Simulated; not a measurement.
# What r²SCAN and CCSD(T) cost for KGeNO

KGeNO has 4 atoms, and is taken here as neutral and with spin multiplicity 1. A run at the CCSD(T)/def2-TZVPP level (143 basis functions) finished in 51 s, on 1 thread of an Arm Neoverse V1.

Neighbour distances include: K–Ge 3.51 Å, Ge–N 1.71 Å, K–O 2.50 Å, K–N 2.61 Å. Single points, run with an electronic-structure code. Each run used 1 thread of an Arm Neoverse V1.
- PBE0 (def2-TZVPD, 167 functions; also forces): 11 s; energy −2806.36290 hartree, HOMO–LUMO gap 3.06 eV, dipole 9.18 D
- CCSD(T) (def2-TZVPP, 143 functions; 16 frozen orbitals): 51 s; energy −2804.72433 hartree, correlation energy −0.91096 hartree

No cost ratio is given, since the runs differ in settings.

Another geometry was used too. Neighbour distances include: K–Ge 3.13 Å, Ge–N 1.64 Å, K–O 3.13 Å, K–N 2.61 Å. Single point, run with an electronic-structure code. Settings: def2-SVP (84 functions); no search from other starts. r²SCAN-D4 took 3.6 s on 1 thread of an Arm Neoverse V1. Result: energy −2806.32988 hartree.

The CCSD(T)/def2-TZVPP run was launched with `dft run input.yaml --threads 1 --pin off --max-ram 2610MiB --events-out events.jsonl --progress --plain --runs-dir runs`.

Times are wall-clock times, each measured once on a shared host, where other jobs can slow it. The program was a development build of December 2026, and later builds may differ in speed. Unless noted, its times include a search for a lower state from other starts. Results belong to these settings; their convergence is not shown here.
